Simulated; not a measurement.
# ZrH2O2Br2: results and run times by method

ZrH2O2Br2 (SMILES [OH][Zr]([OH])([Br])[Br]) has 7 atoms, and is taken here as neutral and with spin multiplicity 1. A run at the CCSD(T)/def2-TZVPP level (242 basis functions) needed 7.2 min, on 4 threads of an Arm Neoverse V2. Every run below took under ten minutes.

Neighbour distances: Zr–Br 2.51 Å, Zr–O 1.89 Å, O–H 0.95 Å. Single points, computed with an electronic-structure code. Settings: core potential. Hardware for each run: 4 threads of an Arm Neoverse V2.

| Method | Basis | Energy (hartree) | Correlation energy (hartree) | HOMO–LUMO gap (eV) | Dipole (D) | Wall time | Notes |
| --- | --- | --- | --- | --- | --- | --- | --- |
| LDA | def2-TZVPP (242 functions) | −5339.09900 | – | 4.67 | – | 1.4 s |  |
| BLYP-D4 | def2-TZVPP (242 functions) | −5347.41211 | – | 4.66 | – | 2.8 s |  |
| B97M-V | def2-TZVPP (242 functions) | −5346.43583 | – | 5.30 | – | 12 s |  |
| r²SCAN-D4 | def2-TZVPP (242 functions) | −5347.32433 | – | 5.21 | 4.07 | 6.5 s | also forces |
| HSE06-D4 | def2-TZVPP (242 functions) | −5346.63337 | – | 5.98 | – | 4.7 s |  |
| PBE0-D4 | def2-TZVPP (242 functions) | −5346.63235 | – | 6.75 | – | 4.1 s |  |
| ωB97X-V | def2-TZVPP (242 functions) | −5346.83923 | – | 11.13 | – | 11 s |  |
| PBE-QIDH | def2-TZVPP (242 functions) | −5345.93489 | – | – | – | 7.5 s | 20 frozen orbitals |
| MP2 | def2-QZVPP (433 functions) | −5344.85887 | −2.10518 | – | – | 20 s | 20 frozen orbitals |
| RPA@PBE | def2-TZVPP (242 functions) | −5344.59807 | −2.04171 | – | – | 6.5 s | 20 frozen orbitals |
| CCSD(T) | def2-TZVPP (242 functions) | −5344.07845 | −1.43478 | – | – | 7.2 min | 20 frozen orbitals |

On like hardware and at like settings, PBE-QIDH/def2-TZVPP took about 5.4 times as long as LDA/def2-TZVPP, RPA@PBE/def2-TZVPP about 4.7 times and CCSD(T)/def2-TZVPP about 310 times. No ratio to LDA/def2-TZVPP is drawn for r²SCAN-D4/def2-TZVPP or MP2/def2-QZVPP, since the runs differ in settings.

The CCSD(T)/def2-TZVPP run was launched with `dft run in.yaml --threads 4 --pin off --events-out ev --progress --plain --max-ram 11315MiB`.

Each time is the wall time of a single run on a host shared with other jobs, which makes it rough. The times of the program are those of a development build of December 2026. Unless noted, its times include a search for a lower state from other starts. Results belong to these settings; their convergence is not shown here.
